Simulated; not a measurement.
# CH4BNaO at 6 levels of theory: results, times and hardware

CH4BNaO (SMILES CO[BH][Na]) has 8 atoms, and is taken here as neutral and with spin multiplicity 1. A run at the CCSD(T)/def2-TZVPP level (181 basis functions) finished in 63 s, on 2 threads of an Arm Neoverse V1. Every run below took under five minutes.

Neighbour distances include: Na–B 2.51 Å, C–O 1.42 Å, B–O 1.36 Å, C–H 1.09 Å. Single points, computed with an electronic-structure code. Settings: def2-TZVPP (181 functions). Each run used 2 threads of an Arm Neoverse V1.
- PBE-D4: 2.3 s; energy −302.61854 hartree
- r²SCAN-D4: 4.0 s; energy −302.79404 hartree
- B3LYP-D4: 3.2 s; energy −302.94219 hartree
- PBE0-D4: 3.1 s; energy −302.64097 hartree, HOMO–LUMO gap 3.10 eV
- ωB97M-V: 9.5 s; energy −302.83127 hartree
- CCSD(T) (4 frozen orbitals): 63 s; energy −302.36970 hartree, correlation energy −0.74877 hartree

On like hardware and at like settings, r²SCAN-D4 took about 1.7 times as long as PBE-D4, ωB97M-V about 4.1 times and CCSD(T) about 27 times.

The CCSD(T) run was launched with `dft run in.yaml --threads 2 --pin off --events-out ev --progress --plain --max-ram 4352MiB`.

Each time is the wall time of a single run on a host shared with other jobs, which makes it rough. The times of the program are those of a development build of December 2026. Unless noted, its times include a search for a lower state from other starts. The results hold for the settings shown, and need not be converged.
